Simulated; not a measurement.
# Hf2Te3: results and run times by method

Hf2Te3 has 5 atoms, and is taken here as neutral and with spin multiplicity 3, which need not be its ground state. A run at the MP2/def2-TZVP level (230 basis functions) finished in 31 s, on 4 threads of an Arm Neoverse V1, building on an earlier run. Every run below took under a minute.

Neighbour distances: Hf–Hf 2.62 Å, Hf–Te 2.79 Å. Single points, computed with an electronic-structure code. Settings: def2-TZVP (230 functions); unrestricted; no search from other starts; core potential; started from an earlier run. Hardware for each run: 4 threads of an Arm Neoverse V1.

| Method | Energy (hartree) | Correlation energy (hartree) | Wall time | Notes |
| --- | --- | --- | --- | --- |
| PBE-D4 | −900.32155 | – | 21 s |  |
| r²SCAN-D4 | −900.64343 | – | 57 s |  |
| B3LYP-D4 | −900.56883 | – | 39 s |  |
| PBE0-D4 | −900.29665 | – | 42 s |  |
| PBE-QIDH | −899.61297 | – | 54 s | 12 frozen orbitals |
| MP2 | −898.05052 | −1.94309 | 31 s | 12 frozen orbitals |

No ratio to PBE-D4 is drawn for the higher levels, because of a start from an earlier run.

The MP2 run was launched with `dft run in.yaml --threads 4 --pin off --events-out ev --progress --plain --max-ram 4787MiB`.

Each time is the wall time of a single run on a host shared with other jobs, which makes it rough. The program was a development build of December 2026, and later builds may differ in speed. The results hold for the settings shown, and need not be converged.
